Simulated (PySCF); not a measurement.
# The cost of calculations on C6H9FSi

C6H9FSi (SMILES CC1=C[SiH2]C(CF)=C1) has 17 atoms, and is taken here as neutral and with spin multiplicity 1. An NMR calculation at the CAM-B3LYP/pcSseg-1 level (188 basis functions) took 29 s in PySCF, on 1 thread of an Arm Neoverse V2. Every run below took under a minute.

Neighbour distances include: Si–C 1.88 to 1.90 Å, C–F 1.38 Å, C–C 1.34 to 1.49 Å, Si–H 1.46 Å. NMR calculation with field gradients, computed with PySCF 2.14.0 (with in-house routines). Settings: pcSseg-1 (188 functions); density fitting; continuum solvent, chloroform. CAM-B3LYP took 29 s on 1 thread of an Arm Neoverse V2. Result: mean C shielding 64.7 ppm, mean H shielding 27.34 ppm, HOMO–LUMO gap 7.46 eV.

The geometry is the same as above. Single point, run with PySCF 2.14.0 (with in-house routines). Settings: def2-SVP (161 functions); density fitting; continuum solvent, tetrahydrofuran. BLYP took 10 s on 1 thread of an Arm Neoverse V2. Result: energy −622.86516 hartree, HOMO–LUMO gap 3.17 eV, dipole 2.47 D.

Times are wall-clock times, each measured once on a shared host, where other jobs can slow it. Results belong to these settings; their convergence is not shown here.
